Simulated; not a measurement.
# BSiH7O4: results and run times by method

BSiH7O4 (SMILES O[SiH](O)O[BH2-][OH2+]) has 13 atoms, and is taken here as neutral and with spin multiplicity 3, which need not be its ground state. A run at the PBE0/def2-SVPD level (192 basis functions) needed 27 s, on 2 threads of an Arm Neoverse V2. Every run below took under a minute.

Neighbour distances include: Si–O 1.63 to 1.71 Å, B–O 1.45 to 1.66 Å, Si–H 1.47 Å, O–H 0.96 to 1.00 Å. Single point, computed with an electronic-structure code. Settings: def2-SVPD (192 functions); unrestricted. PBE0 took 27 s on 2 threads of an Arm Neoverse V2. Result: energy −618.59316 hartree.

Another geometry was used too. Neighbour distances include: Si–O 1.59 to 1.66 Å, B–O 1.43 to 1.70 Å, Si–H 1.46 Å, O–H 0.95 to 0.98 Å. Single point, computed with an electronic-structure code. Settings: def2-SVP (123 functions); unrestricted; no search from other starts. r²SCAN-D4 took 7.2 s on 2 threads of an Arm Neoverse V2. Result: energy −618.82327 hartree.

The PBE0/def2-SVPD run was launched with `dft run input.yaml --threads 2 --pin off --max-ram 5220MiB --events-out events.jsonl --progress --plain --runs-dir runs`.

Each time is the wall time of a single run on a host shared with other jobs, which makes it rough. The program was a development build of December 2026, and later builds may differ in speed. Unless noted, its times include a search for a lower state from other starts. The results hold for the settings shown, and need not be converged.
